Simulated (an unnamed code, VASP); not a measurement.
# How long does HSE06 take for In10Ga2P12?

The system is a supercell of composition In10Ga2P12. A run at the HSE06 level (24 atoms, 1×1×1 shifted k mesh) took 29 min in VASP, with 1 MPI rank on an Intel Xeon Platinum 8259CL (Cascade Lake).

Cell: 24 atoms, edges of 8.313, 8.313 and 12.469 Å, angles of 60°, 25.39 Å³ per atom. Single point with forces and stress, computed with VASP 6.6.1. Settings: plane waves to 400 eV with PAW (Ga_d, In_d, P); a 1×1×1 shifted k mesh; no spin polarisation; symmetry off. HSE06 (PRECFOCK = Fast) took 29 min with 1 MPI rank on an Intel Xeon Platinum 8259CL (Cascade Lake). Result: pressure −1.3 GPa, largest force 0.087 eV/Å.

The time of HSE06 includes a first step with PBE, which took 4.2 min.

The cell is the same as above. Single point with forces, populations and analysis of states, run with the unnamed code. Settings: plane waves to 500 eV with PAW; a 1×1×1 shifted k mesh; no spin polarisation; symmetry off. r²SCAN result: gap 2.15 eV, largest force 0.054 eV/Å.

Each step of the HSE06 run was launched with `mpirun -np 1 vasp_std > vasp.out`.

Each time is the wall time of a single run on a shared host, where other jobs can slow it. The unnamed code was a development build of December 2026. Gaps lie between the cell's highest filled and lowest empty level on the k mesh. The 1×1×1 mesh is coarse, and a denser one would cost more. Results belong to these settings; their convergence is not shown here.
